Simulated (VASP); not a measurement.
# The cost of calculations on RhPb3

The system is a crystal of composition RhPb3. A run at the r²SCAN level (4 atoms, 7×7×7 k mesh) needed 4.5 min in VASP, with 1 MPI rank on an Intel Xeon Platinum 8481C (Sapphire Rapids).

Starting cell: 4 atoms, space group Pm-3m, edges of 4.687 Å, angles of 90°, 25.75 Å³ per atom. Relaxation of cell and atoms, run with VASP 6.6.1. Settings: plane waves to 600 eV with PAW (Pb_d, Rh_pv); a 10×10×10 k mesh; no spin polarisation. PBE took 12 min with 1 MPI rank on an Intel Xeon Platinum 8259CL (Cascade Lake). Result: relaxed volume 25.42 Å³/atom, no gap.

Another cell: 4 atoms, space group Pm-3m, edges of 4.686 Å, angles of 90°, 25.73 Å³ per atom. Single point, run with VASP 6.6.1. Settings: plane waves to 550 eV with PAW (Pb_d, Rh_pv); a 7×7×7 k mesh; no spin polarisation. r²SCAN took 4.5 min with 1 MPI rank on an Intel Xeon Platinum 8481C (Sapphire Rapids). Result: no gap, pressure −2.5 GPa.

The time of r²SCAN includes a first step with PBE, which took 78 s.

Each step of the r²SCAN run was launched with `mpirun -np 1 vasp_std > vasp.out`.

Each time is the wall time of a single run on a shared host, where other jobs can slow it. Results belong to these settings; their convergence is not shown here.
